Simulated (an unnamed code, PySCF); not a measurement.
# The cost of calculations on SiNH5

SiNH5 has 7 atoms, and is taken here with a charge of −1 and with spin multiplicity 2. A run at the CCSD(T)/ma-def2-TZVP level (106 basis functions) finished in PySCF, on 1 thread of an Arm Neoverse V1.

Neighbour distances: Si–N 1.72 Å, Si–H 1.46 to 1.47 Å, N–H 1.01 Å. Single points, run with the unnamed code. Settings: STO-3G (19 functions); unrestricted. Each run used 1 thread of an Arm Neoverse V2.

| Method | Energy (hartree) | Correlation energy (hartree) | Wall time | Notes |
| --- | --- | --- | --- | --- |
| PBE | −342.47982 | – | 3.9 s |  |
| revPBE | −342.64566 | – | 4.2 s |  |
| r²SCAN | −342.66757 | – | 9.0 s |  |
| HF | −341.76397 | – | 0.20 s |  |
| HSE06 | −342.52499 | – | 4.8 s |  |
| PBE0 | −342.53480 | – | 4.5 s |  |
| ωB97M-V | −342.71566 | – | 62 s |  |
| B2PLYP | −342.44861 | – | 2.8 s | 6 frozen orbitals |
| MP2 | −341.83791 | −0.07394 | 0.16 s | 6 frozen orbitals |
| RPA@PBE | −341.95084 | −0.21540 | 5.1 s | 6 frozen orbitals |
| CCSD(T) | −341.87025 | −0.10628 | 0.28 s | 6 frozen orbitals |
| CCSDT | −341.87064 | −0.10668 | 0.91 s | 6 frozen orbitals |
| CCSDT(Q) | −341.87068 | −0.10671 | 1.2 s | 6 frozen orbitals |
| CCSDTQ | −341.87068 | −0.10672 | 46 s | 6 frozen orbitals |
| full CI | −341.87068 | – | 28 s | 6 frozen orbitals |

No ratio to PBE is drawn for the higher levels, because of different settings or searches for a lower state. CCSDTQ lies 0.43 millihartree below CCSD(T).

Another geometry was used too. Neighbour distances: Si–N 1.74 Å, Si–H 1.50 to 1.51 Å, N–H 1.02 Å. Single points, computed with PySCF 2.14.0 (with in-house routines). Settings: ma-def2-TZVP (106 functions); unrestricted. Each one ran with 1 thread of an Arm Neoverse V1.

| Method | Energy (hartree) | Correlation energy (hartree) | Notes |
| --- | --- | --- | --- |
| HF | −346.30575 | – | density fitting |
| ωB97X-D3(BJ) | −347.32074 | – | density fitting |
| MP2 | −346.65296 | −0.34719 | 6 frozen orbitals |
| CCSD(T) | −346.69972 | −0.39396 | 6 frozen orbitals |

The highest filled level lies above zero in at least one run, where the extra charge is then held only by the finite basis. MP2 gives 88 % of the correlation energy of CCSD(T).

The full CI/STO-3G run was launched with `dft run in.yaml --threads 1 --pin off --max-ram 2610MiB --events-out events.jsonl --progress --plain --runs-dir runs`.

Each time is the wall time of a single run on a shared host, where other jobs can slow it. The unnamed code was a development build of December 2026, and later builds may differ in speed. Unless noted, its times include a search for a lower state from other starts. The results hold for the settings shown, and need not be converged.
